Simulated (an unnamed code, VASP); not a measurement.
# The cost of calculations on BeTeO4

The system is a crystal of composition BeTeO4. A relaxation of cell and atoms at the r²SCAN+rVV10 level (6 atoms, 8×8×8 k mesh) finished in 25 s in the unnamed code, on 2 threads of an AMD EPYC 9R45 (Zen 5).

Starting cell: 6 atoms, space group R-3m, edges of 5.102 Å, angles of 43.5°, 9.52 Å³ per atom. Relaxation of cell and atoms, computed with the unnamed code. Settings: plane waves to 500 eV with PAW; an 8×8×8 k mesh; no spin polarisation. r²SCAN+rVV10 took 25 s on 2 threads of an AMD EPYC 9R45 (Zen 5). Result: relaxed volume 9.42 Å³/atom, gap 1.08 eV.

The cell is the same as at the start above. Single point with forces and stress, computed with VASP 6.6.1. Settings: plane waves to 600 eV with PAW (Be, O, Te); a 6×6×6 k mesh; no spin polarisation; PBEsol. Result: gap 0.43 eV, pressure 0.0 GPa, largest force 0.193 eV/Å.

The r²SCAN+rVV10 run was launched with `dft run input.yaml --threads 2 --pin off --max-ram 2211MiB --backend cpu --events-out ev --progress --plain --runs-dir out`.

Each time is the wall time of a single run on a host shared with other jobs, which makes it rough. The unnamed code was a development build of December 2026, and later builds may differ in speed. Gaps are read on the k mesh, which can miss the band edges. The results hold for the settings shown, and need not be converged.
